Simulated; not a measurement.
# What r²SCAN and CCSD(T) cost for C5H2BrF3

C5H2BrF3 (SMILES C#CC(=CBr)C(F)(F)F) has 11 atoms, and is taken here as neutral and with spin multiplicity 1. A run at the CCSD(T)/def2-SVP level (154 basis functions) finished in 68 s, on 4 threads of an Arm Neoverse V1. Every run below took under five minutes.

Neighbour distances: C–Br 1.88 Å, C–F 1.33 to 1.34 Å, C–C 1.21 to 1.52 Å, C–H 1.07 to 1.09 Å. Single points, computed with an electronic-structure code. Each one ran with 4 threads of an Arm Neoverse V1.
- MP2 (def2-TZVPP, 324 functions; 17 frozen orbitals): 13 s; energy −3063.13306 hartree, correlation energy −1.78427 hartree
- CCSD(T) (def2-SVP, 154 functions; 17 frozen orbitals): 68 s; energy −3061.93435 hartree, correlation energy −1.48948 hartree

No ratio is drawn from the two times, since the runs differ in settings.

Another geometry was used too. Neighbour distances: C–Br 1.87 Å, C–F 1.33 to 1.34 Å, C–C 1.20 to 1.51 Å, C–H 1.05 to 1.08 Å. Single point, run with an electronic-structure code. Settings: def2-SVP (154 functions); no search from other starts. r²SCAN-D4 took 2.2 s on 4 threads of an Arm Neoverse V1. Result: energy −3064.40281 hartree.

The CCSD(T)/def2-SVP run was launched with `dft run input.yaml --threads 4 --pin off --max-ram 7830MiB --events-out events.jsonl --progress --plain --runs-dir runs`.

Times are wall-clock times, each measured once on a host shared with other jobs, which makes it rough. The program was a development build of December 2026, and later builds may differ in speed. Unless noted, its times include a search for a lower state from other starts. The results hold for the settings shown, and need not be converged.
